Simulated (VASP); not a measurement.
# Au3Pb at 3 levels of theory: results, times and hardware

The system is a crystal of composition Au3Pb. A run at the r²SCAN level (4 atoms, 6×6×6 k mesh) finished in 2.8 min in VASP, with 1 MPI rank on an AMD EPYC (Zen 5). Every run below took under five minutes.

Cell: 4 atoms, space group Fm-3m, edges of 4.924 Å, angles of 60°, 21.11 Å³ per atom. Single points with fields on a grid, computed with VASP 6.6.1. Settings: no spin polarisation.
- PBE (plane waves to 520 eV with PAW (Au, Pb_d); 10×10×10 mesh): 2.4 min with 1 MPI rank on an Intel Xeon Platinum 8488C (Sapphire Rapids); no gap, pressure −0.7 GPa
- PBEsol (plane waves to 500 eV with PAW (Au, Pb_d); 10×10×10 mesh): 2.7 min with 1 MPI rank on an AMD EPYC (Zen 3); no gap, pressure −6.7 GPa
- r²SCAN (plane waves to 550 eV with PAW (Au, Pb_d); 6×6×6 mesh): 2.8 min with 1 MPI rank on an AMD EPYC (Zen 5); no gap, pressure −2.9 GPa

No ratio to PBE is drawn for r²SCAN, since the runs differ in hardware and settings. The time of r²SCAN includes a first step with PBE, which took 33 s.

Each step of the r²SCAN run was launched with `mpirun -np 1 vasp_std > vasp.out`.

Times are wall-clock times, each measured once on a host shared with other jobs, which makes it rough. Results belong to these settings; their convergence is not shown here.
